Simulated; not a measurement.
# How long does CCSD(T) take for GaAlSiH2O?

GaAlSiH2O has 6 atoms, and is taken here with a charge of +1 and with spin multiplicity 2. A run at the CCSD(T)/def2-SVP level (92 basis functions) took 16 s, on 2 threads of an Arm Neoverse V2.

Neighbour distances include: Ga–O 2.06 Å, Al–Si 2.46 Å, Si–O 1.76 Å, Al–O 1.90 Å. Single points, run with an electronic-structure code. Settings: unrestricted. Each one ran with 2 threads of an Arm Neoverse V2.
- PBE0 (def2-TZVPD, 198 functions; also forces): 14 s; energy −2532.48240 hartree
- MP2 (def2-TZVPP, 191 functions; 20 frozen orbitals): 15 s; energy −2530.59628 hartree, correlation energy −0.58010 hartree
- CCSD(T) (def2-SVP, 92 functions; 20 frozen orbitals): 16 s; energy −2530.02107 hartree, correlation energy −0.53622 hartree

No ratio to PBE0/def2-TZVPD is drawn for MP2/def2-TZVPP or CCSD(T)/def2-SVP, since the runs differ in settings.

Another geometry was used too. Neighbour distances include: Ga–O 2.07 Å, Al–Si 2.45 Å, Si–O 1.85 Å, Al–O 1.75 Å. Single point, computed with an electronic-structure code. Settings: def2-SVP (92 functions); unrestricted; no search from other starts. r²SCAN-D4 took 4.2 s on 2 threads of an Arm Neoverse V2. Result: energy −2532.42135 hartree.

The CCSD(T)/def2-SVP run was launched with `dft run input.yaml --threads 2 --pin off --max-ram 4350MiB --events-out events.jsonl --progress --plain --runs-dir runs`.

Times are wall-clock times, each measured once on a shared host, where other jobs can slow it. The times of the program are those of a development build of December 2026. Unless noted, its times include a search for a lower state from other starts. The results hold for the settings shown, and need not be converged.
